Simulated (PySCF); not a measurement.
# Timings for C18H25O2P: KT3 and PBE0

C18H25O2P (SMILES CC(C)(C)P(=O)(c1ccccc1-c1ccco1)C(C)(C)C) has 46 atoms, and is taken here as neutral and with spin multiplicity 1. An NMR calculation at the PBE0/pcSseg-2 level (1113 basis functions) finished in 3.8 min in PySCF, on 4 threads of an Arm Neoverse V2.

Neighbour distances include: P–O 1.51 Å, C–P 1.84 to 1.90 Å, C–O 1.34 to 1.37 Å, C–C 1.36 to 1.54 Å. NMR calculations, run with PySCF 2.14.0 (with in-house routines). Settings: pcSseg-2 (1113 functions); density fitting. Hardware for each run: 4 threads of an Arm Neoverse V2.

| Method | Mean C shielding (ppm) | Mean H shielding (ppm) | HOMO–LUMO gap (eV) | Wall time |
| --- | --- | --- | --- | --- |
| KT3 | 95.3 | 28.28 | 3.10 | 2.0 min |
| PBE0 | 91.7 | 28.11 | 4.72 | 3.8 min |

No ratio is drawn from the two times, since the runs differ in settings.

Each time is the wall time of a single run on a shared host, where other jobs can slow it. Results belong to these settings; their convergence is not shown here.
